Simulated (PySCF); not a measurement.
# Timings for C7H14P: KT2 and PBE0

C7H14P (SMILES C#CC[PH2+]CCCC) has 22 atoms, and is taken here with a charge of +1 and with spin multiplicity 1. An NMR calculation at the PBE0/pcSseg-1 level (213 basis functions) took 32 s in PySCF, on 1 thread of an Intel Xeon 6975P-C (Granite Rapids).

Neighbour distances: C–P 1.81 to 1.82 Å, C–C 1.21 to 1.53 Å, P–H 1.41 Å, C–H 1.08 to 1.11 Å. NMR calculations, run with PySCF 2.14.0 (with in-house routines). Settings: pcSseg-1 (213 functions); density fitting. Hardware for each run: 1 thread of an Intel Xeon 6975P-C (Granite Rapids).
- KT2: 39 s; mean C shielding 147.1 ppm, mean H shielding 28.57 ppm, HOMO–LUMO gap 5.28 eV
- PBE0 (continuum solvent, water): 32 s; mean C shielding 147.8 ppm, mean H shielding 28.71 ppm, HOMO–LUMO gap 8.26 eV

No ratio is drawn from the two times, since the runs differ in settings.

Times are wall-clock times, each measured once on a shared host, where other jobs can slow it. Results belong to these settings; their convergence is not shown here.
